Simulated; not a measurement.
Timings for NaYF4: PBE, HSE06 and more

The system is a crystal of composition NaYF4. A run at the HSE06 level (6 atoms, 4×4×4 k mesh) needed 34 s, on 4 threads of an Arm Neoverse V2. Every run below took under a minute.

Cell: 6 atoms, space group P4/mmm, edges of 3.788, 3.788 and 5.450 Å, angles of 90°, 13.04 Å³ per atom. Single points with forces and stress, computed with an electronic-structure code. Settings: no spin polarisation.

Method  Basis        k mesh  Gap (eV)  Pressure (GPa)  Largest force (eV/Å)  Wall time  Hardware                    Notes
PBE     PAW, 420 eV  4×4×4   7.08      3.4             0.047                 1.5 s      4 threads, Arm Neoverse N1
r²SCAN  PAW, 500 eV  6×6×6   7.78      0.0             0.001                 4.0 s      4 threads, Arm Neoverse V2  also bands on a path
HSE06   PAW, 420 eV  4×4×4   9.21      0.7             0.096                 34 s       4 threads, Arm Neoverse V2  also bands on a path and fields on a grid
PBE0    PAW, 420 eV  4×4×4   9.98      0.7             0.099                 31 s       4 threads, Arm Neoverse V2  also bands on a path and fields on a grid

No ratio to PBE is drawn for r²SCAN, HSE06 or PBE0, since the runs differ in hardware and settings. From PBE to HSE06 the gap goes from 7.08 to 9.21 eV.

Starting cell: 6 atoms, space group P4/mmm, edges of 3.830, 3.830 and 5.578 Å, angles of 90°, 13.64 Å³ per atom. Relaxations of cell and atoms, computed with an electronic-structure code. Settings: a 6×6×4 k mesh; no spin polarisation. Each run used 4 threads of an Arm Neoverse V2.

Method  Basis        Relaxed volume (Å³/atom)  Gap (eV)  Wall time
LDA     PAW, 420 eV  12.31                     6.98      7.8 s
r²SCAN  PAW, 500 eV  13.04                     7.78      13 s

No ratio is drawn from the two times, since the runs differ in settings.

The HSE06 run was launched with:
    dft run input.yaml --threads 4 --pin off --max-ram 5529MiB --backend cpu --events-out ev --progress --plain --runs-dir out

Times are wall-clock times, each measured once on a shared host, where other jobs can slow it. The times of the program are those of a development build of December 2026. Gaps are read on the k mesh, which can miss the band edges. The results hold for the settings shown, and need not be converged.
